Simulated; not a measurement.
# YbPt2Ge2: results and run times by method

The system is a crystal of composition YbPt2Ge2. A relaxation of cell and atoms at the r²SCAN level (5 atoms, 5×5×5 k mesh) needed 76 s, on 1 thread of an Arm Neoverse V2. Every run below took under five minutes.

Starting cell: 5 atoms, space group I4/mmm, edges of 4.334, 4.334 and 5.915 Å, angles of 68.5°, 68.5° and 90°, 19.00 Å³ per atom. Relaxation of cell and atoms, computed with an electronic-structure code. Settings: plane waves to 500 eV with PAW; a 5×5×5 k mesh; no spin polarisation. r²SCAN took 76 s on 1 thread of an Arm Neoverse V2. Result: relaxed volume 18.62 Å³/atom, no gap.

Another cell: 10 atoms, space group I4/mmm, edges of 4.117, 8.234 and 5.669 Å, angles of 68.7°, 68.7° and 90°, 16.49 Å³ per atom. Single point with forces, stress, bands on a path, DOS, Bader charges, populations and fields on a grid, computed with an electronic-structure code. Settings: plane waves to 420 eV with PAW; a 5×3×5 k mesh; no spin polarisation; started from an earlier run. PBE took 2.1 min on 1 thread of an Intel Xeon 6975P-C (Granite Rapids). Result: no gap, pressure 26.6 GPa, largest force 2.200 eV/Å.

The forces show that the atoms are well away from equilibrium.

The r²SCAN run was launched with `dft run input.yaml --threads 1 --pin off --max-ram 2560MiB --backend cpu --events-out ev --progress --plain --runs-dir out`.

Times are wall-clock times, each measured once on a host shared with other jobs, which makes it rough. The program was a development build of December 2026, and later builds may differ in speed. Results belong to these settings; their convergence is not shown here.
